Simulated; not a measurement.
# ZrNb2N3: results and run times by method

The system is a crystal of composition ZrNb2N3. A run at the r²SCAN level (12 atoms, 12×12×2 k mesh) needed 47 s, on 1 thread of an Arm Neoverse V1.

Cell: 12 atoms, space group P6_3/mmc, edges of 3.055, 3.055 and 16.694 Å, angles of 90°, 90° and 120°, 11.25 Å³ per atom. Single points with forces and stress, run with an electronic-structure code. Settings: a 12×12×2 k mesh; no spin polarisation. Each one ran with 1 thread of an Arm Neoverse V1.
- PBE (plane waves to 420 eV with PAW): 20 s; no gap, pressure 0.1 GPa, largest force 0.011 eV/Å
- r²SCAN (plane waves to 500 eV with PAW): 47 s; no gap, pressure −2.0 GPa, largest force 0.201 eV/Å

No ratio is drawn from the two times, since the runs differ in settings.

The r²SCAN run was launched with `dft run input.yaml --threads 1 --pin off --max-ram 2560MiB --backend cpu --events-out ev --progress --plain --runs-dir out`.

Each time is the wall time of a single run on a host shared with other jobs, which makes it rough. The times of the program are those of a development build of December 2026. Results belong to these settings; their convergence is not shown here.
